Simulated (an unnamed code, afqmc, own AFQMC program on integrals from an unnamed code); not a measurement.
# HfO at 12 levels of theory: results, times and hardware

HfO has 2 atoms, and is taken here as neutral and with spin multiplicity 1. A run at the CCSDT(Q)/def2-TZVPP level (87 basis functions) took 8.0 s in the unnamed code, on one NVIDIA H100 GPU and 2 threads of an AMD EPYC 7R13 (Zen 3).

Neighbour distances: Hf–O 1.74 Å. Single points, computed with the unnamed code. Settings: core potential.

| Method | Basis | Energy (hartree) | Correlation energy (hartree) | Wall time | Hardware | Notes |
| --- | --- | --- | --- | --- | --- | --- |
| PBE | def2-TZVPP (87 functions) | −123.21046 | – | 11 s | 1 thread, AMD EPYC 7R13 (Zen 3) | unrestricted |
| revPBE | def2-TZVPP (87 functions) | −123.29500 | – | 11 s | 1 thread, AMD EPYC 7R13 (Zen 3) | unrestricted |
| r²SCAN | def2-TZVPP (87 functions) | −123.23791 | – | 19 s | 1 thread, AMD EPYC 7R13 (Zen 3) | unrestricted |
| HF | def2-TZVPP (87 functions) | −122.35369 | – | 4.9 s | 1 thread, AMD EPYC 7R13 (Zen 3) | unrestricted |
| B3LYP | def2-TZVPP (87 functions) | −123.28010 | – | 4.8 s | 1 thread, AMD EPYC 7R13 (Zen 3) | unrestricted |
| PBE0 | def2-TZVPP (87 functions) | −123.16171 | – | 9.0 s | 1 thread, AMD EPYC 7R13 (Zen 3) | unrestricted |
| ωB97M-V | def2-TZVPP (87 functions) | −123.16299 | – | 20 s | 1 thread, AMD EPYC 7R13 (Zen 3) | unrestricted |
| B2PLYP | def2-TZVPP (87 functions) | −123.05617 | – | 10 s | 1 thread, AMD EPYC 7R13 (Zen 3) | 5 frozen orbitals; unrestricted |
| RPA@PBE | def2-TZVPP (87 functions) | −122.85646 | −0.53599 | 16 s | 1 thread, AMD EPYC 7R13 (Zen 3) | 5 frozen orbitals; unrestricted |
| CCSD(T) | def2-TZVPP (87 functions) | −122.71320 | −0.35963 | 1.9 s | 1 thread, AMD EPYC 7R13 (Zen 3) | 5 frozen orbitals |
| CCSD(T) | def2-QZVPP (138 functions) | −122.73849 | −0.38053 | 4.9 s | 1 × NVIDIA H100 + 2 threads, AMD EPYC 7R13 (Zen 3) | 5 frozen orbitals |
| CCSDT(Q) | def2-TZVPP (87 functions) | −122.71414 | −0.36056 | 8.0 s | 1 × NVIDIA H100 + 2 threads, AMD EPYC 7R13 (Zen 3) | 5 frozen orbitals |

No ratio to PBE/def2-TZVPP is drawn for the higher levels, because of different hardware or settings or searches for a lower state. ⟨S²⟩ of the unrestricted determinant reaches 0.49, against 0.00 for a pure spin state. CCSDT(Q)/def2-TZVPP lies 0.94 millihartree below CCSD(T)/def2-TZVPP.

Another geometry was used too. Neighbour distances: Hf–O 1.73 Å. Single point, run with afqmc (an in-house AFQMC program). Settings: def2-TZVP (71 functions); unrestricted; 10 correlated electrons; integrals made beforehand. AFQMC/CISD (phaseless, with the CISD trial state; statistical error 0.39 millihartree) result: energy −122.70446 hartree.

The CCSDT(Q)/def2-TZVPP run was launched with `dft run in.yaml --threads 2 --pin off --events-out ev --progress --plain --max-ram 24576MiB --backend cuda --devices 0, --max-vram 18GiB`.

Each time is the wall time of a single run on a shared host, where other jobs can slow it. Other jobs may have used the GPU too. The unnamed code was a development build of December 2026, and later builds may differ in speed. Unless noted, its times include a search for a lower state from other starts. Results belong to these settings; their convergence is not shown here.
